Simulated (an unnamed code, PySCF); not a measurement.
# The cost of calculations on C5H11AlS

C5H11AlS (SMILES C[S][Al]1[CH2]CC[CH2]1) has 18 atoms, and is taken here as neutral and with spin multiplicity 1. A run at the CCSD(T)/def2-SVP level (161 basis functions) took 37 s in the unnamed code, on 4 threads of an Arm Neoverse V2.

Neighbour distances include: Al–S 2.20 Å, C–S 1.84 Å, Al–C 1.99 to 2.00 Å, C–C 1.54 Å. NMR calculations with field gradients, run with PySCF 2.14.0 (with in-house routines). Settings: pcSseg-1 (188 functions); density fitting.

| Method | Mean C shielding (ppm) | Mean H shielding (ppm) | HOMO–LUMO gap (eV) | Notes |
| --- | --- | --- | --- | --- |
| PBE | 160.7 | 29.99 | 4.55 | continuum solvent, cyclohexane; also a triplet excitation |
| PBE0 | 166.7 | 30.18 | 6.35 |  |

Another geometry was used too. Neighbour distances include: Al–S 2.19 Å, C–S 1.85 Å, Al–C 1.97 to 1.98 Å, C–C 1.55 Å. Single points, run with the unnamed code. Each run used 4 threads of an Arm Neoverse V2.

| Method | Basis | Energy (hartree) | Correlation energy (hartree) | Wall time | Notes |
| --- | --- | --- | --- | --- | --- |
| MP2 | def2-TZVPP (393 functions) | −836.43850 | −1.11730 | 11 s | 15 frozen orbitals |
| CCSD(T) | def2-SVP (161 functions) | −835.90293 | −1.01575 | 37 s | 15 frozen orbitals |

No cost ratio is given, since the runs differ in settings.

Another geometry was used too. Neighbour distances include: Al–S 2.20 Å, C–S 1.84 Å, Al–C 2.00 Å, C–C 1.54 Å. Single point, computed with the unnamed code. Settings: def2-SVP (161 functions); no search from other starts. r²SCAN-D4 took 2.3 s on 4 threads of an Arm Neoverse V2. Result: energy −837.28350 hartree.

The CCSD(T)/def2-SVP run was launched with `dft run input.yaml --threads 4 --pin off --max-ram 7830MiB --events-out events.jsonl --progress --plain --runs-dir runs`.

Each time is the wall time of a single run on a host shared with other jobs, which makes it rough. The unnamed code was a development build of December 2026, and later builds may differ in speed. Unless noted, its times include a search for a lower state from other starts. Results belong to these settings; their convergence is not shown here.
